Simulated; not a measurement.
The cost of calculations on C2H4N2O

C2H4N2O (SMILES C=NC(=N)O) has 9 atoms, and is taken here as neutral and with spin multiplicity 1. A run at the CCSD(T)/def2-TZVPP level (211 basis functions) needed 2.3 min, on 2 threads of an Arm Neoverse V1. Every run below took under five minutes.

Neighbour distances include: C–O 1.35 Å, C–N 1.26 to 1.40 Å, O–H 0.97 Å, N–H 1.02 Å. Single points, computed with an electronic-structure code. Each run used 2 threads of an Arm Neoverse V1.

Method     Basis                       Energy (hartree)  Correlation energy (hartree)  HOMO–LUMO gap (eV)  Dipole (D)  Wall time  Notes
LDA        def2-TZVPP (211 functions)  −261.29352        –                             3.76                –           1.4 s
revPBE-D4  def2-TZVPP (211 functions)  −263.37383        –                             3.97                –           2.3 s
B97M-V     def2-TZVPP (211 functions)  −263.38758        –                             4.61                –           11 s
r²SCAN-D4  def2-TZVPP (211 functions)  −263.28616        –                             4.45                2.02        6.0 s      also forces
BHLYP-D4   def2-TZVPP (211 functions)  −263.28122        –                             8.64                –           3.3 s
HSE06-D4   def2-TZVPP (211 functions)  −263.11924        –                             5.60                –           3.5 s
PBE0-D4    def2-TZVPP (211 functions)  −263.13247        –                             6.38                –           3.2 s
PBE-QIDH   def2-TZVPP (211 functions)  −263.08389        –                             –                   –           7.5 s      5 frozen orbitals
MP2        def2-QZVPP (405 functions)  −262.93641        −1.01604                      –                   –           30 s       5 frozen orbitals
RPA@PBE    def2-TZVPP (211 functions)  −263.33246        −1.48080                      –                   –           7.0 s      5 frozen orbitals
CCSD(T)    def2-TZVPP (211 functions)  −262.91937        −1.01077                      –                   –           2.3 min    5 frozen orbitals

On like hardware and at like settings, PBE-QIDH/def2-TZVPP took about 5.6 times as long as LDA/def2-TZVPP, RPA@PBE/def2-TZVPP about 5.2 times and CCSD(T)/def2-TZVPP about 100 times. No ratio to LDA/def2-TZVPP is drawn for r²SCAN-D4/def2-TZVPP or MP2/def2-QZVPP, since the runs differ in settings.

The CCSD(T)/def2-TZVPP run was launched with:
    dft run in.yaml --threads 2 --pin off --events-out ev --progress --plain --max-ram 4352MiB

Each time is the wall time of a single run on a host shared with other jobs, which makes it rough. The times of the program are those of a development build of December 2026. Unless noted, its times include a search for a lower state from other starts. The results hold for the settings shown, and need not be converged.
